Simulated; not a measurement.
# C5H5Cl3: results and run times by method

C5H5Cl3 (SMILES C#CCCC(Cl)(Cl)Cl) has 13 atoms, and is taken here as neutral and with spin multiplicity 1. A run at the r²SCAN-D4/def2-SVP level (149 basis functions) needed 2.9 s, on 4 threads of an Arm Neoverse V1.

Neighbour distances: C–Cl 1.78 Å, C–C 1.20 to 1.53 Å, C–H 1.05 to 1.09 Å. Single points, run with an electronic-structure code. Each run used 4 threads of an Arm Neoverse V1.

| Method | Basis | Energy (hartree) | Wall time | Notes |
| --- | --- | --- | --- | --- |
| r²SCAN-D4 | def2-SVP (149 functions) | −1573.28517 | 2.9 s | no search from other starts |
| HF | STO-3G (57 functions) | −1553.57788 | 0.36 s |  |

No ratio is drawn from the two times, since the runs differ in settings.

The r²SCAN-D4/def2-SVP run was launched with `dft run input.yaml --threads 4 --pin off --max-ram 7830MiB --events-out events.jsonl --progress --plain --runs-dir runs`.

Each time is the wall time of a single run on a host shared with other jobs, which makes it rough. The times of the program are those of a development build of December 2026. Unless noted, its times include a search for a lower state from other starts. Results belong to these settings; their convergence is not shown here.
